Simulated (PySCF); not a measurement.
# CH9N3O at 2 levels of theory: results, times and hardware

CH9N3O (SMILES N.N.NC=O) has 14 atoms, and is taken here as neutral and with spin multiplicity 1. An NMR calculation at the PBE0/pcSseg-1 level (130 basis functions) needed 7.7 s in PySCF, on 1 thread of an AMD EPYC 9R45 (Zen 5). Every run below took under a minute.

Neighbour distances: C–O 1.22 Å, C–N 1.34 Å, N–H 1.01 to 1.04 Å, C–H 1.11 Å. No bond of normal length joins NH3, NH3 and CH3NO, which come within 1.87 Å. TDDFT calculation with polarisability, computed with PySCF 2.14.0 (with in-house routines). Settings: def2-SVPD (175 functions); density fitting. CAM-B3LYP (6 singlets and 2 triplets) took 13 s on 1 thread of an AMD EPYC 9R45 (Zen 5). Result: lowest singlet excitation 5.78 eV, HOMO–LUMO gap 10.18 eV.

The geometry is the same as above. NMR calculation with field gradients, computed with PySCF 2.14.0 (with in-house routines). Settings: pcSseg-1 (130 functions); density fitting. PBE0 took 7.7 s on 1 thread of an AMD EPYC 9R45 (Zen 5). Result: mean C shielding 20.3 ppm, mean H shielding 27.75 ppm, HOMO–LUMO gap 8.28 eV.

Times are wall-clock times, each measured once on a host shared with other jobs, which makes it rough. The results hold for the settings shown, and need not be converged.
